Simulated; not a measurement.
# Timings for Cs2CaF4: PBEsol and r²SCAN

The system is a crystal of composition Cs2CaF4. A relaxation of cell and atoms at the r²SCAN+rVV10 level (7 atoms, 6×6×6 k mesh) finished in 2.8 min, on 4 threads of an Arm Neoverse V2. Every run below took under five minutes.

Starting cell: 7 atoms, space group I-4, edges of 7.908 Å, angles of 134.9°, 134.9° and 65.7°, 34.90 Å³ per atom. Relaxation of cell and atoms, run with an electronic-structure code. Further output: fields on a grid. Settings: plane waves to 500 eV with PAW; a 6×6×6 k mesh; no spin polarisation. r²SCAN+rVV10 took 2.8 min on 4 threads of an Arm Neoverse V2. Result: relaxed volume 35.18 Å³/atom, gap 5.77 eV.

Starting cell: 7 atoms, space group P1, edges of 7.916, 8.035 and 7.969 Å, angles of 134.6°, 135.6° and 65.5°, 35.50 Å³ per atom. Relaxation of cell and atoms, computed with an electronic-structure code. Settings: plane waves to 420 eV with PAW; a 4×4×4 k mesh; no spin polarisation. PBEsol took 35 s on 4 threads of an Arm Neoverse V2. Result: relaxed volume 34.91 Å³/atom, gap 5.30 eV.

The r²SCAN+rVV10 run was launched with `dft run input.yaml --threads 4 --pin off --max-ram 4608MiB --backend cpu --events-out ev --progress --plain --runs-dir out`.

Each time is the wall time of a single run on a host shared with other jobs, which makes it rough. The times of the program are those of a development build of December 2026. Gaps are read on the k mesh, which can miss the band edges. Results belong to these settings; their convergence is not shown here.
